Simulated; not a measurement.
# Timings for Li8N3: PBE and r²SCAN

The system is a slab of composition Li8N3. A run at the r²SCAN level (11 atoms, 9×9×1 k mesh) took 25 s, on 1 thread of an Arm Neoverse V2. Every run below took under a minute.

Cell: 11 atoms, edges of 3.634, 3.634 and 22.730 Å, angles of 90°, 90° and 120°. Single points with forces and stress, run with an electronic-structure code. Settings: a 9×9×1 k mesh; no spin polarisation. Each run used 1 thread of an Arm Neoverse V2.

| Method | Basis | Gap (eV) | Largest force (eV/Å) | Wall time |
| --- | --- | --- | --- | --- |
| PBE | PAW, 420 eV | none | 0.905 | 8.8 s |
| r²SCAN | PAW, 500 eV | none | 1.083 | 25 s |

No ratio is drawn from the two times, since the runs differ in settings. The forces show that the atoms are well away from equilibrium.

The r²SCAN run was launched with `dft run input.yaml --threads 1 --pin off --max-ram 3072MiB --backend cpu --events-out ev --progress --plain --runs-dir out`.

Times are wall-clock times, each measured once on a host shared with other jobs, which makes it rough. The times of the program are those of a development build of December 2026. Results belong to these settings; their convergence is not shown here.
